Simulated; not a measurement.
# Timings for CH2AlGeO: HF and r²SCAN

CH2AlGeO (SMILES [AlH][O][CH][Ge]) has 6 atoms, and is taken here as neutral and with spin multiplicity 2. A run at the r²SCAN-D4/def2-SVP level (88 basis functions) finished in 2.5 s, on 2 threads of an Intel Xeon 6975P-C (Granite Rapids).

Neighbour distances include: Ge–C 1.83 Å, Al–O 1.64 Å, C–O 1.39 Å, Al–H 1.59 Å. Single points, computed with an electronic-structure code. Settings: unrestricted. Hardware for each run: 2 threads of an Intel Xeon 6975P-C (Granite Rapids).
- r²SCAN-D4 (def2-SVP, 88 functions; no search from other starts): 2.5 s; energy −2433.35527 hartree
- HF (STO-3G, 39 functions): 1.2 s; energy −2403.03420 hartree

No ratio is drawn from the two times, since the runs differ in settings. ⟨S²⟩ of the unrestricted determinant reaches 1.38, against 0.75 for a pure spin state.

The r²SCAN-D4/def2-SVP run was launched with `dft run input.yaml --threads 2 --pin off --max-ram 4350MiB --events-out events.jsonl --progress --plain --runs-dir runs`.

Each time is the wall time of a single run on a host shared with other jobs, which makes it rough. The times of the program are those of a development build of December 2026. Unless noted, its times include a search for a lower state from other starts. Results belong to these settings; their convergence is not shown here.
